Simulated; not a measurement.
Cd9S8Cl2: results and run times by method

Cd9S8Cl2 has 19 atoms, and is taken here as neutral and with spin multiplicity 1. A run at the RPA@PBE/def2-SVP level (459 basis functions) finished in 9.5 s, on one NVIDIA H100 GPU and 2 threads of an AMD EPYC 7R13 (Zen 3), building on an earlier run. Every run below took under a minute.

Neighbour distances: Cd–Cd 3.14 to 3.53 Å, Cd–Cl 2.51 to 2.81 Å, Cd–S 2.34 to 3.02 Å. Single points, computed with an electronic-structure code. Settings: no search from other starts. Each one ran with one NVIDIA H100 GPU and 2 threads of an AMD EPYC 7R13 (Zen 3).

Method      Basis                      Energy (hartree)  Correlation energy (hartree)  HOMO–LUMO gap (eV)  Dipole (D)  Wall time  Notes
LDA         def2-TZVP (730 functions)  −5600.32037       –                             1.49                –           6.0 s      density fitting; core potential; started from an earlier run
PBE-D4      def2-TZVP (730 functions)  −5615.10101       –                             1.58                6.52        8.6 s      density fitting; core potential; started from an earlier run; also forces
B97M-V      def2-TZVP (730 functions)  −5615.66083       –                             1.82                –           14 s       density fitting; core potential; started from an earlier run
r²SCAN-D4   def2-TZVP (730 functions)  −5617.03722       –                             1.91                –           6.5 s      density fitting; core potential; started from an earlier run
HF          STO-3G (333 functions)     −52760.36356      –                             9.65                –           8.0 s
PBE0-D4     def2-TZVP (730 functions)  −5615.34128       –                             3.28                7.48        12 s       density fitting; core potential; started from an earlier run; also forces
r²SCANh-D4  def2-TZVP (730 functions)  −5616.88452       –                             2.54                –           9.5 s      density fitting; core potential; started from an earlier run
MP2         def2-SVP (459 functions)   −5604.86415       −4.66804                      –                   –           6.5 s      50 frozen orbitals; core potential; started from an earlier run
RPA@PBE     def2-SVP (459 functions)   −5606.40236       −6.53720                      –                   –           9.5 s      50 frozen orbitals; core potential; started from an earlier run

No ratio to PBE-D4/def2-TZVP is drawn for the higher levels, because of different settings or a start from an earlier run.

The RPA@PBE/def2-SVP run was launched with:
    dft run in.yaml --threads 2 --pin off --events-out ev --progress --plain --max-ram 22528MiB --backend cuda --devices 0, --max-vram 18GiB

Each time is the wall time of a single run on a shared host, where other jobs can slow it. Other jobs may have used the GPU too. The program was a development build of December 2026, and later builds may differ in speed. Results belong to these settings; their convergence is not shown here.
